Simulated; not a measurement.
# How long does CCSD(T) take for CH3NOSi?

CH3NOSi (SMILES O[SiH]1C=N1) has 7 atoms, and is taken here as neutral and with spin multiplicity 1. A run at the CCSD(T)/def2-TZVPP level (177 basis functions) took 37 s, on 2 threads of an Arm Neoverse V1.

Neighbour distances include: Si–O 1.63 Å, Si–N 1.76 Å, Si–C 1.76 Å, C–N 1.29 Å. Single points, run with an electronic-structure code. Each one ran with 2 threads of an Arm Neoverse V1.

| Method | Basis | Energy (hartree) | Correlation energy (hartree) | HOMO–LUMO gap (eV) | Dipole (D) | Wall time | Notes |
| --- | --- | --- | --- | --- | --- | --- | --- |
| LDA | def2-TZVPP (177 functions) | −456.94912 | – | 3.09 | – | 1.0 s |  |
| BLYP-D4 | def2-TZVPP (177 functions) | −459.42080 | – | 3.26 | – | 1.9 s |  |
| B97M-V | def2-TZVPP (177 functions) | −459.34621 | – | 3.88 | – | 6.5 s |  |
| r²SCAN-D4 | def2-TZVPP (177 functions) | −459.33561 | – | 3.66 | 1.83 | 4.2 s | also forces |
| HSE06-D4 | def2-TZVPP (177 functions) | −459.12506 | – | 4.88 | – | 2.6 s |  |
| LC-ωPBE | def2-TZVPP (177 functions) | −459.24553 | – | 10.85 | – | 2.1 s |  |
| PBE0-D4 | def2-TZVPP (177 functions) | −459.13991 | – | 5.67 | – | 2.3 s |  |
| PBE-QIDH | def2-TZVPP (177 functions) | −459.02561 | – | – | – | 4.2 s | 8 frozen orbitals |
| MP2 | def2-QZVPP (331 functions) | −458.70681 | −0.75416 | – | – | 13 s | 8 frozen orbitals |
| RPA@PBE | def2-TZVPP (177 functions) | −459.00186 | −1.11497 | – | – | 3.7 s | 8 frozen orbitals |
| CCSD(T) | def2-TZVPP (177 functions) | −458.68713 | −0.75194 | – | – | 37 s | 8 frozen orbitals |

With matching settings and hardware, PBE-QIDH/def2-TZVPP took about 4.2 times as long as LDA/def2-TZVPP, RPA@PBE/def2-TZVPP about 3.7 times and CCSD(T)/def2-TZVPP about 37 times. No ratio to LDA/def2-TZVPP is drawn for r²SCAN-D4/def2-TZVPP or MP2/def2-QZVPP, since the runs differ in settings.

The CCSD(T)/def2-TZVPP run was launched with `dft run in.yaml --threads 2 --pin off --events-out ev --progress --plain --max-ram 4352MiB`.

Times are wall-clock times, each measured once on a shared host, where other jobs can slow it. The program was a development build of December 2026, and later builds may differ in speed. Unless noted, its times include a search for a lower state from other starts. Results belong to these settings; their convergence is not shown here.
